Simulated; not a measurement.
Timings for B2SnH6O2: LDA, CCSD(T) and more

B2SnH6O2 (SMILES B[O][SnH2][BH]O) has 11 atoms, and is taken here as neutral and with spin multiplicity 1. A run at the CCSD(T)/def2-TZVPP level (258 basis functions) finished in 4.5 min, on 4 threads of an Arm Neoverse V2. Every run below took under five minutes.

Neighbour distances include: Sn–O 2.02 Å, B–Sn 2.28 Å, B–O 1.32 to 1.34 Å, Sn–H 1.71 Å. Single points, run with an electronic-structure code. Settings: core potential. Each run used 4 threads of an Arm Neoverse V2.

Method     Basis                       Energy (hartree)  Correlation energy (hartree)  HOMO–LUMO gap (eV)  Dipole (D)  Wall time  Notes
LDA        def2-TZVPP (258 functions)  −416.18744        –                             3.64                –           1.1 s
BLYP-D4    def2-TZVPP (258 functions)  −418.11635        –                             3.82                –           1.9 s
B97M-V     def2-TZVPP (258 functions)  −418.18835        –                             4.33                –           7.5 s
r²SCAN-D4  def2-TZVPP (258 functions)  −418.17937        –                             4.28                1.62        3.9 s      also forces
HSE06-D4   def2-TZVPP (258 functions)  −417.96743        –                             5.19                –           2.8 s
LC-ωPBE    def2-TZVPP (258 functions)  −418.11183        –                             10.83               –           2.3 s
PBE0-D4    def2-TZVPP (258 functions)  −417.98045        –                             5.97                –           2.6 s
B2PLYP     def2-TZVPP (258 functions)  −417.84886        –                             –                   –           6.5 s      8 frozen orbitals
MP2        def2-QZVPP (490 functions)  −417.38453        −1.27558                      –                   –           21 s       8 frozen orbitals
RPA@PBE    def2-TZVPP (258 functions)  −417.62127        −1.59547                      –                   –           8.0 s      8 frozen orbitals
CCSD(T)    def2-TZVPP (258 functions)  −417.17283        −1.07611                      –                   –           4.5 min    8 frozen orbitals

At the same numerical settings on the same kind of machine, B2PLYP/def2-TZVPP took about 5.7 times as long as LDA/def2-TZVPP, RPA@PBE/def2-TZVPP about 7.0 times and CCSD(T)/def2-TZVPP about 240 times. No ratio to LDA/def2-TZVPP is drawn for r²SCAN-D4/def2-TZVPP or MP2/def2-QZVPP, since the runs differ in settings.

The CCSD(T)/def2-TZVPP run was launched with:
    dft run in.yaml --threads 4 --pin off --events-out ev --progress --plain --max-ram 10444MiB

Times are wall-clock times, each measured once on a shared host, where other jobs can slow it. The times of the program are those of a development build of December 2026. Unless noted, its times include a search for a lower state from other starts. The results hold for the settings shown, and need not be converged.
